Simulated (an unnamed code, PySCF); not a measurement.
How long does CCSD(T) take for C5H3F3?

C5H3F3 (SMILES C#CC(=C)C(F)(F)F) has 11 atoms, and is taken here as neutral and with spin multiplicity 1. A run at the CCSD(T)/def2-SVP level (127 basis functions) finished in 66 s in the unnamed code, on 2 threads of an AMD EPYC 7R43 (Zen 3).

Neighbour distances: C–F 1.33 Å, C–C 1.21 to 1.51 Å, C–H 1.07 to 1.09 Å. Single points, run with the unnamed code. Each one ran with 2 threads of an AMD EPYC 7R43 (Zen 3).

Method   Basis                       Energy (hartree)  Correlation energy (hartree)  Wall time  Notes
MP2      def2-TZVPP (290 functions)  −491.04053        −1.50909                      26 s       8 frozen orbitals
CCSD(T)  def2-SVP (127 functions)    −490.20156        −1.25783                      66 s       8 frozen orbitals

No cost ratio is given, since the runs differ in settings.

Another geometry was used too. Neighbour distances: C–F 1.34 Å, C–C 1.20 to 1.51 Å, C–H 1.05 to 1.08 Å. TDDFT calculation with polarisability, run with PySCF 2.14.0 (with in-house routines). Settings: def2-SVPD (193 functions); density fitting; PBE0 (6 singlets and 2 triplets). Result: lowest singlet excitation 5.29 eV, HOMO–LUMO gap 6.16 eV.

Neighbour distances: C–F 1.34 Å, C–C 1.20 to 1.51 Å, C–H 1.05 to 1.08 Å. Single point, computed with the unnamed code. Settings: def2-SVP (127 functions); no search from other starts. r²SCAN-D4 took 3.0 s on 2 threads of an AMD EPYC 7R43 (Zen 3). Result: energy −491.16945 hartree, HOMO–LUMO gap 4.55 eV.

The CCSD(T)/def2-SVP run was launched with:
    dft run input.yaml --threads 2 --pin off --max-ram 5220MiB --events-out events.jsonl --progress --plain --runs-dir runs

Each time is the wall time of a single run on a shared host, where other jobs can slow it. The unnamed code was a development build of December 2026, and later builds may differ in speed. Unless noted, its times include a search for a lower state from other starts. The results hold for the settings shown, and need not be converged.
